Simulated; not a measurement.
# Timings for C4H6N2S: HF and r²SCAN

C4H6N2S (SMILES NCc1ccns1) has 13 atoms, and is taken here as neutral and with spin multiplicity 1. A run at the r²SCAN-D4/def2-SVP level (132 basis functions) finished in 1.7 s, on 4 threads of an Arm Neoverse V1. Every run below took under ten seconds.

Neighbour distances include: N–S 1.63 Å, C–S 1.73 Å, C–N 1.31 to 1.45 Å, C–C 1.37 to 1.49 Å. Single points, computed with an electronic-structure code. Each run used 4 threads of an Arm Neoverse V1.
- r²SCAN-D4 (def2-SVP, 132 functions; no search from other starts): 1.7 s; energy −663.20937 hartree
- HF (STO-3G, 45 functions): 0.16 s; energy −653.72573 hartree

No ratio is drawn from the two times, since the runs differ in settings.

The r²SCAN-D4/def2-SVP run was launched with `dft run input.yaml --threads 4 --pin off --max-ram 7830MiB --events-out events.jsonl --progress --plain --runs-dir runs`.

Each time is the wall time of a single run on a shared host, where other jobs can slow it. The times of the program are those of a development build of December 2026. Unless noted, its times include a search for a lower state from other starts. Results belong to these settings; their convergence is not shown here.
